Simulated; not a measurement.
# Hf31O63 at 2 levels of theory: results, times and hardware

The system is a supercell of composition Hf31O63. A run at the HSE06 level (94 atoms, 1×1×1 shifted k mesh) needed 2.0 min, on one NVIDIA GB200 GPU and 8 threads of an Arm Neoverse V2.

Cell: 94 atoms, edges of 10.457, 10.035 and 10.083 Å, angles of 90°, 11.26 Å³ per atom. Single point with forces, populations and analysis of states, computed with an electronic-structure code. Settings: plane waves to 420 eV with PAW; a 1×1×1 shifted k mesh; spin-polarised; symmetry off. HSE06 took 2.0 min on one NVIDIA GB200 GPU and 8 threads of an Arm Neoverse V2. Result: gap 0.52 eV, largest force 0.709 eV/Å.

The forces show that the atoms are well away from equilibrium.

Another structure of this composition: 94 atoms, edges of 10.192, 10.353 and 10.541 Å, angles of 90°, 99.6° and 90°, 11.67 Å³ per atom. Single point with forces, populations and analysis of states, run with an electronic-structure code. Settings: plane waves to 500 eV with PAW; a 1×1×1 shifted k mesh; spin-polarised; symmetry off. r²SCAN took 18 s on one NVIDIA GB300 GPU and 8 threads of an Arm Neoverse V2. Result: gap 0.10 eV, largest force 0.784 eV/Å, net moment 2.00 μB.

The forces show that the atoms are well away from equilibrium.

The HSE06 run was launched with `dft run in.yaml --threads 8 --pin off --max-ram 118750MiB --runs-dir r --events-out ev --progress --plain --backend cuda --devices 0, --max-vram 170GiB`.

Each time is the wall time of a single run on a host shared with other jobs, which makes it rough. Other jobs may have used the GPU too. The program was a development build of December 2026, and later builds may differ in speed. With spin, its times can include a search for a lower state. Gaps lie between the cell's highest filled and lowest empty level on the k mesh. Some runs may not have reached the lowest state. The results hold for the settings shown, and need not be converged.
